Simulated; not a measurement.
# What PBE and PBE0 cost for C42H30O14S7

C42H30O14S7 (SMILES c1sc(-c2sc(-c3sc(-c4sc(-c5sc(-c6sc(-c7scc8c7OCCO8)c7c6OCCO7)c6c5OCCO6)c5c4OCCO5)c4c3OCCO4)c3c2OCCO3)c2c1OCCO2) has 93 atoms, and is taken here as neutral and with spin multiplicity 3, which need not be its ground state. A run at the PBE0-D4/def2-SVP level (1060 basis functions) needed 21 s, on one NVIDIA H100 GPU and 10 threads of an AMD EPYC 7R13 (Zen 3). Every run below took under a minute.

Neighbour distances: C–S 1.73 to 1.75 Å, C–O 1.36 to 1.43 Å, C–C 1.38 to 1.52 Å, C–H 1.09 to 1.11 Å. Single points, run with an electronic-structure code. Settings: def2-SVP (1060 functions); unrestricted; no search from other starts; density fitting. Each run used one NVIDIA H100 GPU and 10 threads of an AMD EPYC 7R13 (Zen 3).

| Method | Energy (hartree) | Wall time | Notes |
| --- | --- | --- | --- |
| PBE-D4 | −5451.91146 | 10 s | started from an earlier run |
| PBE0-D4 | −5452.18720 | 21 s |  |

No cost ratio is given, since the runs differ in settings.

The PBE0-D4 run was launched with `dft run in.yaml --threads 10 --pin off --events-out ev --progress --plain --max-ram 110592MiB --backend cuda --devices 0, --max-vram 75GiB`.

Each time is the wall time of a single run on a shared host, where other jobs can slow it. The program was a development build of December 2026, and later builds may differ in speed. Results belong to these settings; their convergence is not shown here.
